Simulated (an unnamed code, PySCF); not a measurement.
# Timings for C5H11ClO: HCTH407, PBE0 and more

C5H11ClO (SMILES COC(C)CCCl) has 18 atoms, and is taken here as neutral and with spin multiplicity 1. An NMR calculation at the PBE0/pcSseg-1 level (181 basis functions) needed 21 s in PySCF, on 1 thread of an Arm Neoverse V2.

Neighbour distances: C–Cl 1.78 Å, C–O 1.40 to 1.42 Å, C–C 1.52 to 1.53 Å, C–H 1.09 to 1.10 Å. NMR calculations, computed with PySCF 2.14.0 (with in-house routines). Settings: density fitting. Each one ran with 1 thread of an Arm Neoverse V2.
- HCTH407 (pcSseg-0, 89 functions; also field gradients and fields on a grid): 18 s; mean C shielding 137.7 ppm, mean H shielding 30.59 ppm, HOMO–LUMO gap 6.25 eV
- PBE0 (pcSseg-1, 181 functions): 21 s; mean C shielding 137.6 ppm, mean H shielding 29.13 ppm, HOMO–LUMO gap 8.66 eV

No ratio is drawn from the two times, since the runs differ in settings.

Neighbour distances: C–Cl 1.78 Å, C–O 1.40 to 1.42 Å, C–C 1.52 to 1.53 Å, C–H 1.09 to 1.10 Å. Single point, computed with the unnamed code. Settings: def2-SVP (157 functions); no search from other starts. r²SCAN-D4 result: energy −732.03298 hartree.

The r²SCAN-D4/def2-SVP run was launched with `dft run input.yaml --threads 4 --pin off --max-ram 7830MiB --events-out events.jsonl --progress --plain --runs-dir runs`.

Each time is the wall time of a single run on a host shared with other jobs, which makes it rough. The unnamed code was a development build of December 2026. Results belong to these settings; their convergence is not shown here.
